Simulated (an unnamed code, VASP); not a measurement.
# What r²SCAN cost for LaH3

The system is a crystal of composition LaH3. A relaxation of cell and atoms at the r²SCAN+rVV10 level (8 atoms, 6×6×6 k mesh) finished in 16 min in VASP, with 1 MPI rank on an AMD EPYC (Zen 5).

Starting cell: 8 atoms, space group Pm-3n, edges of 4.384 Å, angles of 90°, 10.53 Å³ per atom. Relaxation of cell and atoms, run with VASP 6.6.1. Settings: plane waves to 550 eV with PAW (H, La); a 6×6×6 k mesh; no spin polarisation. r²SCAN+rVV10 took 16 min with 1 MPI rank on an AMD EPYC (Zen 5). Result: relaxed volume 10.84 Å³/atom, gap 1.21 eV.

The time of r²SCAN+rVV10 includes a first relaxation with PBE, which took 1.7 min.

Starting cell: 16 atoms, space group P1, edges of 4.351, 4.365 and 8.637 Å, angles of 91.7°, 89.7° and 90.3°, 10.25 Å³ per atom. Relaxation of cell and atoms, run with the unnamed code. Settings: plane waves to 420 eV with PAW; a 4×4×2 k mesh; no spin polarisation; PBEsol. Result: relaxed volume 10.54 Å³/atom, gap 0.62 eV.

Each step of the r²SCAN+rVV10 run was launched with `mpirun -np 1 vasp_std > vasp.out`.

Each time is the wall time of a single run on a host shared with other jobs, which makes it rough. The unnamed code was a development build of December 2026. Gaps are read on the k mesh, which can miss the band edges. Results belong to these settings; their convergence is not shown here.
